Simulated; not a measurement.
# Timings for CHAlNSe: HF and r²SCAN

CHAlNSe (SMILES [CH]1=[N+]2[Se][Al]12) has 5 atoms, and is taken here with a charge of +1 and with spin multiplicity 1. A run at the r²SCAN-D4/def2-SVP level (83 basis functions) needed 1.3 s, on 1 thread of an Intel Xeon 6975P-C (Granite Rapids). Every run below took under ten seconds.

Neighbour distances include: Al–Se 2.42 Å, N–Se 1.70 Å, Al–N 2.23 Å, Al–C 2.03 Å. Single points, run with an electronic-structure code. Hardware for each run: 1 thread of an Intel Xeon 6975P-C (Granite Rapids).

| Method | Basis | Energy (hartree) | HOMO–LUMO gap (eV) | Wall time | Notes |
| --- | --- | --- | --- | --- | --- |
| r²SCAN-D4 | def2-SVP (83 functions) | −2736.59221 | 2.41 | 1.3 s | no search from other starts |
| HF | STO-3G (38 functions) | −2704.05714 | – | 0.22 s |  |

No cost ratio is given, since the runs differ in settings.

The r²SCAN-D4/def2-SVP run was launched with `dft run input.yaml --threads 1 --pin off --max-ram 2610MiB --events-out events.jsonl --progress --plain --runs-dir runs`.

Times are wall-clock times, each measured once on a shared host, where other jobs can slow it. The program was a development build of December 2026, and later builds may differ in speed. Unless noted, its times include a search for a lower state from other starts. Results belong to these settings; their convergence is not shown here.
